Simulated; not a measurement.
# The cost of calculations on C8H24HfN4

C8H24HfN4 has 37 atoms, and is taken here as neutral and with spin multiplicity 3, which need not be its ground state. A run at the PBE0-D4/def2-SVP level (320 basis functions) took 3.2 min, on 4 threads of an Arm Neoverse V1.

Neighbour distances: Hf–N 2.06 to 2.07 Å, Hf–C 3.00 to 3.05 Å, C–N 1.44 to 1.45 Å, C–H 1.10 to 1.11 Å. Single points, computed with an electronic-structure code. Settings: def2-SVP (320 functions); unrestricted; no search from other starts; core potential. Hardware for each run: 4 threads of an Arm Neoverse V1.

| Method | Energy (hartree) | Wall time | Notes |
| --- | --- | --- | --- |
| PBE-D4 | −585.21173 | 28 s | started from an earlier run |
| r²SCAN-D4 | −585.56983 | 49 s | started from an earlier run |
| PBE0-D4 | −585.22959 | 3.2 min |  |

No ratio to PBE-D4 is drawn for r²SCAN-D4 or PBE0-D4, because of different settings or a start from an earlier run.

The PBE0-D4 run was launched with `dft run in.yaml --threads 4 --pin off --events-out ev --progress --plain --max-ram 6963MiB`.

Each time is the wall time of a single run on a host shared with other jobs, which makes it rough. The times of the program are those of a development build of December 2026. The results hold for the settings shown, and need not be converged.
